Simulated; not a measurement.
What HF and r²SCAN cost for C4H6N2O2

C4H6N2O2 (SMILES CC(=NC=O)C(=N)O) has 14 atoms, and is taken here as neutral and with spin multiplicity 1. A run at the r²SCAN-D4/def2-SVP level (142 basis functions) needed 4.8 s, on 2 threads of an AMD EPYC (Zen 3).

Neighbour distances include: C–O 1.20 to 1.34 Å, C–N 1.26 to 1.34 Å, C–C 1.49 to 1.50 Å, O–H 0.97 Å. Single points, computed with an electronic-structure code. Each run used 2 threads of an AMD EPYC (Zen 3).

Method     Basis                     Energy (hartree)  HOMO–LUMO gap (eV)  Wall time  Notes
r²SCAN-D4  def2-SVP (142 functions)  −415.43171        3.41                4.8 s      no search from other starts
HF         STO-3G (46 functions)     −408.16993        –                   0.99 s

No ratio is drawn from the two times, since the runs differ in settings.

The r²SCAN-D4/def2-SVP run was launched with:
    dft run input.yaml --threads 2 --pin off --max-ram 5220MiB --events-out events.jsonl --progress --plain --runs-dir runs

Times are wall-clock times, each measured once on a shared host, where other jobs can slow it. The program was a development build of December 2026, and later builds may differ in speed. Unless noted, its times include a search for a lower state from other starts. Results belong to these settings; their convergence is not shown here.
